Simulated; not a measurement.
# What HF and r²SCAN cost for C5H5FOSe

C5H5FOSe (SMILES O=CC1(F)C=CC[Se]1) has 13 atoms, and is taken here as neutral and with spin multiplicity 1. A run at the r²SCAN-D4/def2-SVP level (155 basis functions) needed 2.6 s, on 4 threads of an Arm Neoverse V1.

Neighbour distances include: C–Se 1.98 to 2.02 Å, C–F 1.37 Å, C–O 1.20 Å, C–C 1.32 to 1.50 Å. Single points, run with an electronic-structure code. Each one ran with 4 threads of an Arm Neoverse V1.
- r²SCAN-D4 (def2-SVP, 155 functions; no search from other starts): 2.6 s; energy −2769.35049 hartree
- HF (STO-3G, 58 functions): 0.34 s; energy −2735.31702 hartree

No cost ratio is given, since the runs differ in settings.

The r²SCAN-D4/def2-SVP run was launched with `dft run input.yaml --threads 4 --pin off --max-ram 7830MiB --events-out events.jsonl --progress --plain --runs-dir runs`.

Times are wall-clock times, each measured once on a shared host, where other jobs can slow it. The program was a development build of December 2026, and later builds may differ in speed. Unless noted, its times include a search for a lower state from other starts. The results hold for the settings shown, and need not be converged.
